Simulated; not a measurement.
# How long does CCSD(T) take for CHBSSe?

CHBSSe (SMILES [Se]=C1BS1) has 5 atoms, and is taken here as neutral and with spin multiplicity 1. A run at the CCSD(T)/def2-TZVPP level (166 basis functions) needed 29 s, on 2 threads of an Arm Neoverse V1. Every run below took under a minute.

Neighbour distances include: C–Se 1.74 Å, C–S 1.80 Å, B–S 1.77 Å, B–C 1.48 Å. Single points, computed with an electronic-structure code. Settings: def2-TZVPP (166 functions). Hardware for each run: 2 threads of an Arm Neoverse V1.
- PBE-D4: 4.3 s; energy −2862.69706 hartree
- r²SCAN-D4: 10 s; energy −2863.23022 hartree
- B3LYP-D4: 3.7 s; energy −2863.36635 hartree
- PBE0-D4: 3.5 s; energy −2862.80192 hartree, HOMO–LUMO gap 2.97 eV
- ωB97M-V: 12 s; energy −2863.12006 hartree
- CCSD(T) (16 frozen orbitals): 29 s; energy −2861.23877 hartree, correlation energy −0.74573 hartree

On like hardware and at like settings, r²SCAN-D4 took about 2.3 times as long as PBE-D4, ωB97M-V about 2.7 times and CCSD(T) about 6.6 times.

The CCSD(T) run was launched with `dft run in.yaml --threads 2 --pin off --events-out ev --progress --plain --max-ram 4352MiB`.

Times are wall-clock times, each measured once on a shared host, where other jobs can slow it. The program was a development build of December 2026, and later builds may differ in speed. Unless noted, its times include a search for a lower state from other starts. Results belong to these settings; their convergence is not shown here.
